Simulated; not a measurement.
# What r²SCAN and CCSD(T) cost for CH3AlFGe

CH3AlFGe (SMILES [F][AlH-]1[CH2][Ge]1) has 7 atoms, and is taken here with a charge of −1 and with spin multiplicity 3, which need not be its ground state. A run at the CCSD(T)/def2-SVPD level (129 basis functions) needed 81 s, on 2 threads of an AMD EPYC 7R43 (Zen 3).

Neighbour distances include: Al–Ge 2.66 Å, Ge–C 2.06 Å, Al–F 1.72 Å, Al–C 1.95 Å. Single points, run with an electronic-structure code. Settings: unrestricted. Each one ran with 2 threads of an AMD EPYC 7R43 (Zen 3).
- MP2 (def2-TZVPPD, 230 functions; 16 frozen orbitals): 12 s; energy −2457.22028 hartree, correlation energy −0.73765 hartree
- CCSD(T) (def2-SVPD, 129 functions; 16 frozen orbitals): 81 s; energy −2456.64210 hartree, correlation energy −0.67014 hartree

No cost ratio is given, since the runs differ in settings.

Another geometry was used too. Neighbour distances include: Al–Ge 2.42 Å, Ge–C 2.08 Å, Al–F 1.72 Å, Al–C 2.02 Å. Single point, run with an electronic-structure code. Settings: def2-SVPD (129 functions); unrestricted; no search from other starts. r²SCAN-D4 took 5.7 s on 2 threads of an AMD EPYC 7R43 (Zen 3). Result: energy −2458.73285 hartree.

The CCSD(T)/def2-SVPD run was launched with `dft run input.yaml --threads 2 --pin off --max-ram 4350MiB --events-out events.jsonl --progress --plain --runs-dir runs`.

Each time is the wall time of a single run on a shared host, where other jobs can slow it. The times of the program are those of a development build of December 2026. Unless noted, its times include a search for a lower state from other starts. Results belong to these settings; their convergence is not shown here.
